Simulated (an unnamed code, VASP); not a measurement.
# AuCu14 at 2 levels of theory: results, times and hardware

The system is a slab of composition AuCu14. A relaxation of the atoms at the r²SCAN level (15 atoms, 9×9×1 k mesh) needed 6.9 min in the unnamed code, on 4 threads of an AMD EPYC (Zen 3).

Starting cell: 15 atoms, edges of 4.383, 4.383 and 20.265 Å, angles of 90°, 90° and 120°. Relaxation of the atoms, run with the unnamed code. Further output: fields on a grid. Settings: plane waves to 500 eV with PAW (an earlier set); a 9×9×1 k mesh; no spin polarisation. r²SCAN took 6.9 min on 4 threads of an AMD EPYC (Zen 3). Result: no gap.

Another structure of this composition, at the start: 15 atoms, edges of 4.444, 4.444 and 20.380 Å, angles of 90°, 90° and 120°. Relaxation of the atoms, computed with VASP 6.6.1. Settings: plane waves to 520 eV with PAW (Au, Cu); a 6×6×1 k mesh; no spin polarisation; PBE. Result: no gap.

The r²SCAN run was launched with `dft run input.yaml --threads 4 --pin off --max-ram 12288MiB --backend cpu --events-out ev --progress --plain --runs-dir out`.

Times are wall-clock times, each measured once on a shared host, where other jobs can slow it. The unnamed code was a development build of December 2026, and later builds may differ in speed. The results hold for the settings shown, and need not be converged.
